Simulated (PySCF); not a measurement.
# C4H7F5N2Si at 2 levels of theory: results, times and hardware

C4H7F5N2Si (SMILES CN[SiH2]N=CC(F)(F)C(F)(F)F) has 19 atoms, and is taken here as neutral and with spin multiplicity 1. An NMR calculation at the PBE0/pcSseg-1 level (246 basis functions) took 34 s in PySCF, on 2 threads of an AMD EPYC 7B13 (Zen 3). Every run below took under five minutes.

Neighbour distances include: Si–N 1.71 to 1.78 Å, C–F 1.32 to 1.35 Å, C–N 1.26 to 1.44 Å, C–C 1.52 to 1.54 Å. NMR calculations, run with PySCF 2.14.0 (with in-house routines). Settings: density fitting. Each one ran with 2 threads of an AMD EPYC 7B13 (Zen 3).

| Method | Basis | Mean C shielding (ppm) | Mean H shielding (ppm) | HOMO–LUMO gap (eV) | Wall time | Notes |
| --- | --- | --- | --- | --- | --- | --- |
| KT3 | pcSseg-2 (537 functions) | 72.5 | 27.38 | 3.35 | 2.3 min |  |
| PBE0 | pcSseg-1 (246 functions) | 75.4 | 27.41 | 5.61 | 34 s | also field gradients |

No ratio is drawn from the two times, since the runs differ in settings.

Times are wall-clock times, each measured once on a host shared with other jobs, which makes it rough. Results belong to these settings; their convergence is not shown here.
